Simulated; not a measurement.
What PBE and HSE06 cost for MgLa15O23

The system is a supercell of composition MgLa15O23 with a charge of +1 per cell. A run at the HSE06 level (39 atoms, 1×1×1 shifted k mesh) finished in 41 s, on 8 threads of an AMD EPYC 9R45 (Zen 5), building on an earlier run. Every run below took under a minute.

Cell: 39 atoms, edges of 7.881, 7.881 and 12.376 Å, angles of 90°, 90° and 120°, 17.07 Å³ per atom. Single points with forces, run with an electronic-structure code. Settings: a 1×1×1 shifted k mesh; no spin polarisation. Each one ran with 8 threads of an AMD EPYC 9R45 (Zen 5).

Method  Basis                         Gap (eV)  Largest force (eV/Å)  Wall time  Notes
LDA     PAW (an earlier set), 420 eV  3.45      0.264                 3.2 s
PBE     PAW (an earlier set), 550 eV  3.57      0.013                 4.3 s
r²SCAN  PAW (an earlier set), 500 eV  3.92      0.120                 4.9 s
HSE06   PAW (an earlier set), 420 eV  4.91      0.200                 41 s       started from an earlier run; also populations and analysis of states

No ratio to PBE is drawn for r²SCAN or HSE06, since the runs differ in settings. The gap is 1.46 eV wider with HSE06 than with LDA.

The HSE06 run was launched with:
    dft run input.yaml --threads 8 --pin off --max-ram 18841MiB --backend cpu --events-out ev --progress --plain --runs-dir out

Each time is the wall time of a single run on a host shared with other jobs, which makes it rough. The times of the program are those of a development build of December 2026. Gaps lie between the cell's highest filled and lowest empty level on the k mesh. The 1×1×1 mesh is coarse, and a denser one would cost more. The results hold for the settings shown, and need not be converged.
